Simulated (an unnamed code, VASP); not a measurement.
# How long does r²SCAN take for HoBi2O4Br?

The system is a crystal of composition HoBi2O4Br. A run at the r²SCAN level (8 atoms, 5×5×2 k mesh) needed 30 min in VASP, with 1 MPI rank on an Intel Xeon Platinum 8559C (Emerald Rapids).

Cell: 8 atoms, space group P4/mmm, edges of 3.867, 3.867 and 9.146 Å, angles of 90°, 17.10 Å³ per atom. Single point with forces, stress, populations and analysis of states, run with the unnamed code. Settings: plane waves to 420 eV with PAW; a 10×10×6 k mesh; spin-polarised; PBE. Result: gap 0.93 eV, pressure 4.4 GPa, net moment 4.00 μB.

The cell is the same as above. Single point with forces, stress and fields on a grid, run with VASP 6.6.1. Settings: plane waves to 800 eV with PAW (Bi_d, Br, Ho, O); a 5×5×2 k mesh; no spin polarisation. r²SCAN took 30 min with 1 MPI rank on an Intel Xeon Platinum 8559C (Emerald Rapids). Result: no gap, pressure 1.2 GPa, largest force 0.427 eV/Å.

The time of r²SCAN includes a first step with PBE, which took 10 min. A busy host probably lengthened the run of r²SCAN.

Each step of the r²SCAN run was launched with `mpirun -np 1 vasp_std > vasp.out`.

Times are wall-clock times, each measured once on a host shared with other jobs, which makes it rough. Gaps are read on the k mesh, which can miss the band edges. Some runs may not have reached the lowest state. The results hold for the settings shown, and need not be converged.
